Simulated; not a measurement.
What PBE and PBE0 cost for C4H16N4Ti

C4H16N4Ti has 25 atoms, and is taken here as neutral and with spin multiplicity 3, which need not be its ground state. A run at the PBE0-D4/def2-TZVP level (389 basis functions) needed 3.1 min, on 4 threads of an Arm Neoverse V2. Every run below took under five minutes.

Neighbour distances include: Ti–N 1.90 to 1.91 Å, Ti–C 2.81 to 2.82 Å, C–N 1.44 to 1.45 Å, N–H 1.03 Å. Single points, computed with an electronic-structure code. Settings: def2-TZVP (389 functions); unrestricted; no search from other starts. Each one ran with 4 threads of an Arm Neoverse V2.

Method     Energy (hartree)  Wall time  Notes
PBE-D4     −1229.97990       43 s       started from an earlier run
r²SCAN-D4  −1230.41778       96 s       started from an earlier run
PBE0-D4    −1230.01386       3.1 min

No ratio to PBE-D4 is drawn for r²SCAN-D4 or PBE0-D4, because of different settings or a start from an earlier run.

The PBE0-D4 run was launched with:
    dft run in.yaml --threads 4 --pin off --events-out ev --progress --plain --max-ram 6963MiB

Times are wall-clock times, each measured once on a host shared with other jobs, which makes it rough. The program was a development build of December 2026, and later builds may differ in speed. The results hold for the settings shown, and need not be converged.
